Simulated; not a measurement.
# How long does CCSD(T) take for AlB2H2Cl?

AlB2H2Cl has 6 atoms, and is taken here as neutral and with spin multiplicity 1. A run at the CCSD(T)/def2-TZVPP level (174 basis functions) finished in 20 s, on 2 threads of an Arm Neoverse V2.

Neighbour distances: Al–Cl 2.20 Å, B–Cl 2.32 Å, B–B 1.51 Å, B–H 1.18 Å. Single points, run with an electronic-structure code. Settings: def2-TZVPP (174 functions). Each run used 2 threads of an Arm Neoverse V2.

| Method | Energy (hartree) | Correlation energy (hartree) | HOMO–LUMO gap (eV) | Wall time | Notes |
| --- | --- | --- | --- | --- | --- |
| PBE-D4 | −753.05671 | – | – | 2.1 s |  |
| r²SCAN-D4 | −753.36056 | – | – | 4.3 s |  |
| B3LYP-D4 | −753.51845 | – | – | 2.1 s |  |
| PBE0-D4 | −753.11979 | – | 2.40 | 2.0 s |  |
| ωB97M-V | −753.39683 | – | – | 7.0 s |  |
| CCSD(T) | −752.38828 | −0.51343 | – | 20 s | 12 frozen orbitals |

With matching settings and hardware, r²SCAN-D4 took about 2.1 times as long as PBE-D4, ωB97M-V about 3.3 times and CCSD(T) about 9.5 times.

The CCSD(T) run was launched with `dft run in.yaml --threads 2 --pin off --events-out ev --progress --plain --max-ram 4352MiB`.

Each time is the wall time of a single run on a host shared with other jobs, which makes it rough. The times of the program are those of a development build of December 2026. Unless noted, its times include a search for a lower state from other starts. Results belong to these settings; their convergence is not shown here.
